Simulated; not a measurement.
# How long does HSE06 take for C10H22?

C10H22 has 32 atoms, and is taken here with a charge of −1 and with spin multiplicity 2. A run at the HSE06-D4/cc-pVTZ level (608 basis functions) finished in 15 s, on one NVIDIA H100 GPU and 4 threads of an AMD EPYC 7R13 (Zen 3).

Neighbour distances: C–C 1.52 to 1.53 Å, C–H 1.09 to 1.10 Å. Single points, computed with an electronic-structure code. Settings: unrestricted. Hardware for each run: one NVIDIA H100 GPU and 4 threads of an AMD EPYC 7R13 (Zen 3).
- r²SCAN (def2-mTZVPP, 300 functions): 11 s; energy −394.04936 hartree
- HSE06-D4 (cc-pVTZ, 608 functions): 15 s; energy −393.88519 hartree

No cost ratio is given, since the runs differ in settings.

The HSE06-D4/cc-pVTZ run was launched with `dft run in.yaml --threads 4 --pin off --events-out ev --progress --plain --max-ram 41984MiB --backend cuda --devices 0, --max-vram 37GiB`.

Times are wall-clock times, each measured once on a shared host, where other jobs can slow it. Other jobs may have used the GPU too. The times of the program are those of a development build of December 2026. Unless noted, its times include a search for a lower state from other starts. Results belong to these settings; their convergence is not shown here.
